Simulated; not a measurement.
# The cost of calculations on Pd2Cu

Pd2Cu has 3 atoms, and is taken here with a charge of +1 and with spin multiplicity 3, which need not be its ground state. A run at the PBE0-D4/def2-TZVP level (125 basis functions) took 19 s, on 2 threads of an Arm Neoverse V1. Every run below took under a minute.

Neighbour distances: Pd–Pd 2.52 Å, Pd–Cu 2.44 Å. Single points, computed with an electronic-structure code. Settings: def2-TZVP (125 functions); unrestricted; no search from other starts; core potential. Hardware for each run: 2 threads of an Arm Neoverse V1.

| Method | Energy (hartree) | Wall time | Notes |
| --- | --- | --- | --- |
| PBE-D4 | −1895.89054 | 27 s | started from an earlier run |
| r²SCAN-D4 | −1896.15327 | 36 s | started from an earlier run |
| PBE0-D4 | −1895.81547 | 19 s |  |

No ratio to PBE-D4 is drawn for r²SCAN-D4 or PBE0-D4, because of different settings or a start from an earlier run.

The PBE0-D4 run was launched with `dft run in.yaml --threads 2 --pin off --events-out ev --progress --plain --max-ram 4352MiB`.

Each time is the wall time of a single run on a shared host, where other jobs can slow it. The times of the program are those of a development build of December 2026. The results hold for the settings shown, and need not be converged.
